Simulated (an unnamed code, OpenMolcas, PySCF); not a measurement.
# CHBrF2: results and run times by method

CHBrF2 (SMILES FC(F)Br) has 5 atoms, and is taken here as neutral and with spin multiplicity 1. A run at the CCSD(T)/def2-TZVPP level (155 basis functions) finished in 12 s in the unnamed code, on 4 threads of an Arm Neoverse V1.

Neighbour distances: C–Br 1.94 Å, C–F 1.33 Å, C–H 1.09 Å. Single points, computed with the unnamed code. Hardware for each run: 4 threads of an Arm Neoverse V1.

| Method | Basis | Energy (hartree) | Correlation energy (hartree) | HOMO–LUMO gap (eV) | Dipole (D) | Wall time | Notes |
| --- | --- | --- | --- | --- | --- | --- | --- |
| LDA | def2-TZVPP (155 functions) | −2807.47757 | – | 5.90 | – | 0.60 s |  |
| revPBE-D4 | def2-TZVPP (155 functions) | −2812.35970 | – | 6.00 | – | 0.95 s |  |
| B97M-V | def2-TZVPP (155 functions) | −2812.11149 | – | 6.71 | – | 4.0 s |  |
| r²SCAN-D4 | def2-TZVPP (155 functions) | −2812.53132 | – | 6.53 | 1.36 | 2.6 s | also forces |
| CAM-B3LYP-D4 | def2-TZVPP (155 functions) | −2812.71240 | – | 10.83 | – | 1.4 s |  |
| HSE06-D4 | def2-TZVPP (155 functions) | −2812.11329 | – | 7.56 | – | 1.6 s |  |
| PBE0-D4 | def2-TZVPP (155 functions) | −2812.11875 | – | 8.35 | – | 1.3 s |  |
| B2PLYP | def2-TZVPP (155 functions) | −2812.12567 | – | – | – | 2.4 s | 12 frozen orbitals |
| MP2 | def2-QZVPP (290 functions) | −2811.21154 | −1.31435 | – | – | 8.5 s | 12 frozen orbitals |
| RPA@PBE | def2-TZVPP (155 functions) | −2811.18729 | −1.40546 | – | – | 2.1 s | 12 frozen orbitals |
| CCSD(T) | def2-TZVPP (155 functions) | −2810.81601 | −0.97861 | – | – | 12 s | 12 frozen orbitals |

On like hardware and at like settings, B2PLYP/def2-TZVPP took about 0.59 times as long as B97M-V/def2-TZVPP, RPA@PBE/def2-TZVPP about 0.51 times and CCSD(T)/def2-TZVPP about 3.0 times. A ratio under one can come from fewer iterations or a quieter host. No ratio to B97M-V/def2-TZVPP is drawn for MP2/def2-QZVPP, since the runs differ in settings.

Neighbour distances at the start: C–Br 1.97 Å, C–F 1.34 Å, C–H 1.11 Å. Geometry optimisations, run with the unnamed code.

| Method | Basis | Energy (hartree) | Dipole (D) | Wall time | Hardware | Notes |
| --- | --- | --- | --- | --- | --- | --- |
| PBE-D4 | def2-SVP (79 functions) | −2811.42750 | 1.32 | 15 s | 2 threads, Intel Xeon at 2.5 GHz (Skylake/Cascade Lake) |  |
| r²SCAN-D4 | def2-TZVPP (155 functions) | −2812.53149 | 1.39 | 34 s | 4 threads, Intel Xeon at 2.5 GHz (Skylake/Cascade Lake) |  |
| HF | def2-SVP (79 functions) | −2809.22275 | 1.61 | 23 s | 2 threads, Intel Xeon at 2.5 GHz (Skylake/Cascade Lake) |  |
| PBE0-D4 | def2-TZVPP (155 functions) | −2812.11875 | 1.37 | 52 s | 2 threads, Intel Xeon at 2.5 GHz (Skylake/Cascade Lake) |  |
| B2PLYP | def2-TZVPP (155 functions) | −2812.12581 | – | 68 s | 4 threads, Intel Xeon at 2.5 GHz (Skylake/Cascade Lake) | 12 frozen orbitals |

No ratio to PBE-D4/def2-SVP is drawn for r²SCAN-D4/def2-TZVPP, PBE0-D4/def2-TZVPP or B2PLYP/def2-TZVPP, since the runs differ in hardware or settings.

Neighbour distances: C–Br 1.94 Å, C–F 1.33 Å, C–H 1.09 Å. Single points, run with PySCF 2.14.0. Settings: aug-cc-pVDZ (114 functions).

| Method | Energy (hartree) | Correlation energy (hartree) | HOMO–LUMO gap (eV) | Dipole (D) | Notes |
| --- | --- | --- | --- | --- | --- |
| PBE | −2811.92922 | – | 5.84 | 1.31 |  |
| r²SCAN | −2812.42834 | – | 6.43 | 1.37 |  |
| PBE0 | −2812.01702 | – | 8.14 | 1.38 |  |
| B2PLYP | −2811.94839 | – | – | – | 12 frozen orbitals |
| CCSD(T) | −2810.45975 | −0.72730 | – | – | 12 frozen orbitals |

The geometry is the same as just above. Single points, computed with OpenMolcas 26.06. Settings: aug-cc-pVDZ (114 functions). Each run used 1 thread of an Arm Neoverse V2.

| Method | Energy (hartree) | Correlation energy (hartree) | HOMO–LUMO gap (eV) | Dipole (D) | Notes |
| --- | --- | --- | --- | --- | --- |
| PBE | −2811.92922 | – | 5.84 | 1.31 | also forces |
| r²SCAN | −2812.42842 | – | 6.43 | 1.37 | also forces |
| HF | −2809.73245 | – | 12.95 | 1.58 | also forces |
| B3LYP | −2812.57296 | – | 7.57 | 1.38 | also forces |
| B2PLYP | −2811.94839 | – | – | – | 12 frozen orbitals |
| MP2 | −2810.42064 | −0.68819 | – | – | 12 frozen orbitals |
| CCSD(T) | −2810.45975 | −0.72730 | – | – | 12 frozen orbitals; Cholesky decomposition |

The CCSD(T)/def2-TZVPP run was launched with `dft run in.yaml --threads 4 --pin off --events-out ev --progress --plain --max-ram 10444MiB`.

Times are wall-clock times, each measured once on a host shared with other jobs, which makes it rough. The unnamed code was a development build of December 2026, and later builds may differ in speed. Unless noted, its times include a search for a lower state from other starts. The results hold for the settings shown, and need not be converged.
